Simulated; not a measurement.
# What PBE and PBE0 cost for C56H32N6

C56H32N6 (SMILES N#Cc1c(-n2c3ccccc3c3ccccc32)c(C#N)c(-n2c3ccccc3c3ccccc32)c(-n2c3ccccc3c3ccccc32)c1-n1c2ccccc2c2ccccc21) has 94 atoms, and is taken here as neutral and with spin multiplicity 3, which need not be its ground state. A run at the PBE0-D3(BJ)-ATM/def2-SVP level (1028 basis functions) finished in 2.0 min, on one NVIDIA H100 GPU and 11 threads of an AMD EPYC 7R13 (Zen 3). Every run below took under five minutes.

Neighbour distances: C–N 1.17 to 1.41 Å, C–C 1.40 to 1.45 Å, C–H 1.10 Å. Single points, run with an electronic-structure code. Settings: def2-SVP (1028 functions); unrestricted; density fitting. Hardware for each run: one NVIDIA H100 GPU and 11 threads of an AMD EPYC 7R13 (Zen 3).
- PBE-D4 (no search from other starts; started from an earlier run): 19 s; energy −2477.11635 hartree
- PBE0-D3(BJ)-ATM (scalar-relativistic): 2.0 min; energy −2478.17251 hartree

No ratio is drawn from the two times, since the runs differ in settings.

The PBE0-D3(BJ)-ATM run was launched with `dft run in.yaml --threads 11 --pin off --events-out ev --progress --plain --max-ram 174080MiB --backend cuda --devices 0, --max-vram 75GiB`.

Each time is the wall time of a single run on a host shared with other jobs, which makes it rough. The program was a development build of December 2026, and later builds may differ in speed. Unless noted, its times include a search for a lower state from other starts. The results hold for the settings shown, and need not be converged.
